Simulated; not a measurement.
# Timings for LiGaS2: PBE, G₀W₀@PBE and more

The system is a crystal of composition LiGaS2. A run at the G₀W₀@PBE level (4 atoms, 4×4×4 k mesh) finished in 4.9 min, on 2 threads of an Arm Neoverse N1. Every run below took under ten minutes.

Cell: 4 atoms, space group P-4m2, edges of 3.704, 3.704 and 5.744 Å, angles of 90°, 19.71 Å³ per atom. Single points, computed with an electronic-structure code. Settings: no spin polarisation.

| Method | Basis | k mesh | Gap (eV) | Pressure (GPa) | Largest force (eV/Å) | Wall time | Hardware | Notes |
| --- | --- | --- | --- | --- | --- | --- | --- | --- |
| PBE | PAW, 420 eV | 8×8×4 | 2.25 | 1.8 | 0.234 | 13 s | 2 threads, Arm Neoverse N1 | also forces, stress and bands on a path |
| r²SCAN | PAW, 500 eV | 8×8×4 | 2.73 | 0.0 | 0.001 | 21 s | 2 threads, Arm Neoverse N1 | also forces, stress and bands on a path |
| HSE06 | PAW, 420 eV | 4×4×4 | 3.39 | 0.3 | 0.011 | 61 s | 4 threads, Arm Neoverse N1 | also forces, stress and bands on a path |
| PBE0 | PAW, 420 eV | 6×6×4 | 4.07 | 0.1 | 0.000 | 3.9 min | 2 threads, Arm Neoverse N1 | also forces, stress and bands on a path |
| G₀W₀@PBE | PAW, 420 eV | 4×4×4 | 3.69 | – | – | 4.9 min | 2 threads, Arm Neoverse N1 | 235 empty bands; screening to 120 eV; contour deformation |

No ratio to PBE is drawn for the higher levels, since the runs differ in hardware or settings. The 3.69 eV of G₀W₀@PBE is a quasiparticle gap; its starting point has 2.25 eV.

The starting cell is the same as above. Relaxation of cell and atoms, computed with an electronic-structure code. Settings: plane waves to 420 eV with PAW; a 4×4×4 k mesh; no spin polarisation. HSE06 took 2.7 min on 2 threads of an Arm Neoverse N1. Result: relaxed volume 19.81 Å³/atom, gap 3.35 eV.

Starting cell: 4 atoms, space group P-4m2, edges of 3.743, 3.743 and 5.774 Å, angles of 90°, 20.22 Å³ per atom. Relaxations of cell and atoms, run with an electronic-structure code. Settings: a 6×6×4 k mesh; no spin polarisation. Each one ran with 2 threads of an Arm Neoverse N1.

| Method | Basis | Relaxed volume (Å³/atom) | Gap (eV) | Wall time |
| --- | --- | --- | --- | --- |
| LDA | PAW, 420 eV | 18.73 | 2.21 | 18 s |
| r²SCAN | PAW, 500 eV | 19.71 | 2.73 | 37 s |

No cost ratio is given, since the runs differ in settings.

The G₀W₀@PBE run was launched with `dft run input.yaml --threads 2 --pin off --max-ram 2211MiB --backend cpu --events-out ev --progress --plain --runs-dir out`.

Each time is the wall time of a single run on a host shared with other jobs, which makes it rough. The times of the program are those of a development build of December 2026. Gaps are read on the k mesh, which can miss the band edges. The results hold for the settings shown, and need not be converged.
